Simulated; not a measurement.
# What MP2 and CCSD(T) cost for BSnSiH2O

BSnSiH2O (SMILES O1[BH]2->[Sn][SiH]12) has 6 atoms, and is taken here as neutral and with spin multiplicity 2. A run at the CCSD(T)/def2-SVP level (82 basis functions) took 35 s, on 1 thread of an Arm Neoverse V2. Every run below took under five minutes.

Neighbour distances include: Sn–Si 2.55 Å, B–Sn 2.50 Å, Si–O 1.80 Å, B–Si 2.14 Å. Single points, run with an electronic-structure code. Settings: unrestricted; core potential. Each one ran with 1 thread of an Arm Neoverse V2.

| Method | Basis | Energy (hartree) | Correlation energy (hartree) | Wall time | Notes |
| --- | --- | --- | --- | --- | --- |
| MP2 | def2-TZVPP (182 functions) | −603.79412 | −0.74600 | 65 s | 11 frozen orbitals |
| CCSD(T) | def2-SVP (82 functions) | −603.31434 | −0.50036 | 35 s | 11 frozen orbitals |

No cost ratio is given, since the runs differ in settings.

The CCSD(T)/def2-SVP run was launched with `dft run input.yaml --threads 1 --pin off --max-ram 2610MiB --events-out events.jsonl --progress --plain --runs-dir runs`.

Each time is the wall time of a single run on a shared host, where other jobs can slow it. The program was a development build of December 2026, and later builds may differ in speed. Unless noted, its times include a search for a lower state from other starts. Results belong to these settings; their convergence is not shown here.
